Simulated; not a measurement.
How long does PBE0 take for C12H16O32Ti6?

C12H16O32Ti6 has 66 atoms, and is taken here as neutral and with spin multiplicity 3, which need not be its ground state. A run at the PBE0-D4/def2-SVP level (882 basis functions) needed 32 s, on one NVIDIA H100 GPU and 11 threads of an AMD EPYC 7R13 (Zen 3). Every run below took under a minute.

Neighbour distances include: Ti–Ti 3.32 Å, Ti–O 1.95 to 2.13 Å, C–O 1.27 Å, O–H 0.97 Å. Single points, run with an electronic-structure code. Settings: def2-SVP (882 functions); unrestricted; no search from other starts; density fitting. Each run used one NVIDIA H100 GPU and 11 threads of an AMD EPYC 7R13 (Zen 3).

Method   Energy (hartree)  Wall time  Notes
PBE-D4   −7965.66190       21 s       started from an earlier run
PBE0-D4  −7965.49721       32 s

No cost ratio is given, since the runs differ in settings.

The PBE0-D4 run was launched with:
    dft run in.yaml --threads 11 --pin off --events-out ev --progress --plain --max-ram 174080MiB --backend cuda --devices 0, --max-vram 75GiB

Times are wall-clock times, each measured once on a host shared with other jobs, which makes it rough. The program was a development build of December 2026, and later builds may differ in speed. The results hold for the settings shown, and need not be converged.
